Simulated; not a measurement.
# How long does CCSD(T) take for Si2H5Cl?

Si2H5Cl has 8 atoms, and is taken here as neutral and with spin multiplicity 1. A run at the CCSD(T)/def2-TZVPP level (196 basis functions) needed 39 s, on 2 threads of an Arm Neoverse V1. Every run below took under a minute.

Neighbour distances: Si–Cl 2.06 Å, Si–Si 2.34 Å, Si–H 1.48 to 1.49 Å. The geometry need not be a minimum. Single points, computed with an electronic-structure code. Each run used 2 threads of an Arm Neoverse V1.

| Method | Basis | Energy (hartree) | Correlation energy (hartree) | HOMO–LUMO gap (eV) | Wall time | Notes |
| --- | --- | --- | --- | --- | --- | --- |
| BLYP-D4 | def2-TZVPP (196 functions) | −1042.25315 | – | – | 2.1 s |  |
| PBE-D4 | def2-TZVPP (196 functions) | −1041.76635 | – | – | 2.2 s |  |
| B97M-V | def2-TZVPP (196 functions) | −1041.99447 | – | – | 11 s |  |
| r²SCAN-D4 | def2-TZVPP (196 functions) | −1042.17566 | – | – | 4.6 s |  |
| HF | STO-3G (32 functions) | −1028.75809 | – | – | 0.10 s |  |
| B3LYP-D4 | def2-TZVPP (196 functions) | −1042.33454 | – | – | 2.9 s |  |
| PBE0-D4 | def2-TZVPP (196 functions) | −1041.86635 | – | 7.64 | 3.0 s |  |
| ωB97M-V | def2-TZVPP (196 functions) | −1042.17795 | – | – | 10 s |  |
| PBE-QIDH | def2-TZVPP (196 functions) | −1041.60768 | – | – | 5.5 s | 15 frozen orbitals |
| MP2 | def2-QZVPP (360 functions) | −1040.86663 | −0.48162 | – | 15 s | 15 frozen orbitals |
| RPA@PBE | def2-TZVPP (196 functions) | −1041.13742 | −0.82990 | – | 4.2 s | 15 frozen orbitals |
| CCSD(T) | def2-TZVPP (196 functions) | −1040.87342 | −0.51937 | – | 39 s | 15 frozen orbitals |

On like hardware and at like settings, PBE-QIDH/def2-TZVPP took about 2.5 times as long as PBE-D4/def2-TZVPP, RPA@PBE/def2-TZVPP about 1.9 times and CCSD(T)/def2-TZVPP about 18 times. No ratio to PBE-D4/def2-TZVPP is drawn for MP2/def2-QZVPP, since the runs differ in settings.

The CCSD(T)/def2-TZVPP run was launched with `dft run in.yaml --threads 2 --pin off --events-out ev --progress --plain --max-ram 4352MiB`.

Each time is the wall time of a single run on a host shared with other jobs, which makes it rough. The times of the program are those of a development build of December 2026. Unless noted, its times include a search for a lower state from other starts. The results hold for the settings shown, and need not be converged.
